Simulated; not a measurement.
# How long does r²SCAN take for Zn4Si2H2O9?

The system is a crystal of composition Zn4Si2H2O9. A run at the r²SCAN level (17 atoms, 3×3×5 k mesh) took 47 s, on 1 thread of an Intel Xeon 6975P-C (Granite Rapids). Every run below took under a minute.

Cell: 17 atoms, space group Cm, edges of 7.348, 7.348 and 5.200 Å, angles of 110.6°, 110.6° and 97°, 13.90 Å³ per atom. Single points with forces, stress, populations and field gradients, computed with an electronic-structure code. Settings: a 3×3×5 k mesh; no spin polarisation. Hardware for each run: 1 thread of an Intel Xeon 6975P-C (Granite Rapids).
- PBE (plane waves to 420 eV with PAW): 21 s; gap 3.13 eV, pressure −0.6 GPa, largest force 0.283 eV/Å
- r²SCAN (plane waves to 500 eV with PAW): 47 s; gap 3.65 eV, pressure −4.9 GPa, largest force 0.657 eV/Å

No ratio is drawn from the two times, since the runs differ in settings.

The r²SCAN run was launched with `dft run input.yaml --threads 1 --pin off --max-ram 2560MiB --backend cpu --events-out ev --progress --plain --runs-dir out`.

Times are wall-clock times, each measured once on a host shared with other jobs, which makes it rough. The times of the program are those of a development build of December 2026. Gaps are read on the k mesh, which can miss the band edges. Results belong to these settings; their convergence is not shown here.
